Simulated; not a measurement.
# CH4FNTe at 11 levels of theory: results, times and hardware

CH4FNTe (SMILES NC(F)[TeH]) has 8 atoms, and is taken here as neutral and with spin multiplicity 1. A run at the CCSD(T)/def2-TZVPP level (199 basis functions) took 55 s, on 2 threads of an AMD EPYC 9R45 (Zen 5).

Neighbour distances include: C–Te 2.20 Å, C–F 1.37 Å, C–N 1.40 Å, Te–H 1.66 Å. Single points, run with an electronic-structure code. Settings: core potential. Each run used 2 threads of an AMD EPYC 9R45 (Zen 5).

| Method | Basis | Energy (hartree) | Correlation energy (hartree) | HOMO–LUMO gap (eV) | Dipole (D) | Wall time | Notes |
| --- | --- | --- | --- | --- | --- | --- | --- |
| LDA | def2-TZVPP (199 functions) | −461.35975 | – | 3.50 | – | 0.65 s |  |
| BLYP-D4 | def2-TZVPP (199 functions) | −463.11445 | – | 3.45 | – | 1.0 s |  |
| B97M-V | def2-TZVPP (199 functions) | −463.13946 | – | 3.93 | – | 3.9 s |  |
| r²SCAN-D4 | def2-TZVPP (199 functions) | −463.20846 | – | 3.97 | 2.27 | 2.2 s | also forces |
| BHLYP-D4 | def2-TZVPP (199 functions) | −463.04797 | – | 7.15 | – | 1.8 s |  |
| HSE06-D4 | def2-TZVPP (199 functions) | −462.99621 | – | 4.64 | – | 1.5 s |  |
| PBE0-D4 | def2-TZVPP (199 functions) | −463.00730 | – | 5.41 | – | 1.4 s |  |
| B2PLYP | def2-TZVPP (199 functions) | −462.88648 | – | – | – | 2.7 s | 7 frozen orbitals |
| MP2 | def2-QZVPP (373 functions) | −462.46722 | −1.31367 | – | – | 8.5 s | 7 frozen orbitals |
| RPA@PBE | def2-TZVPP (199 functions) | −462.68444 | −1.59268 | – | – | 2.7 s | 7 frozen orbitals |
| CCSD(T) | def2-TZVPP (199 functions) | −462.27506 | −1.13238 | – | – | 55 s | 7 frozen orbitals |

On like hardware and at like settings, B2PLYP/def2-TZVPP took about 2.7 times as long as BLYP-D4/def2-TZVPP, RPA@PBE/def2-TZVPP about 2.7 times and CCSD(T)/def2-TZVPP about 55 times. No ratio to BLYP-D4/def2-TZVPP is drawn for r²SCAN-D4/def2-TZVPP or MP2/def2-QZVPP, since the runs differ in settings.

The CCSD(T)/def2-TZVPP run was launched with `dft run in.yaml --threads 2 --pin off --events-out ev --progress --plain --max-ram 4352MiB`.

Each time is the wall time of a single run on a shared host, where other jobs can slow it. The program was a development build of December 2026, and later builds may differ in speed. Unless noted, its times include a search for a lower state from other starts. Results belong to these settings; their convergence is not shown here.
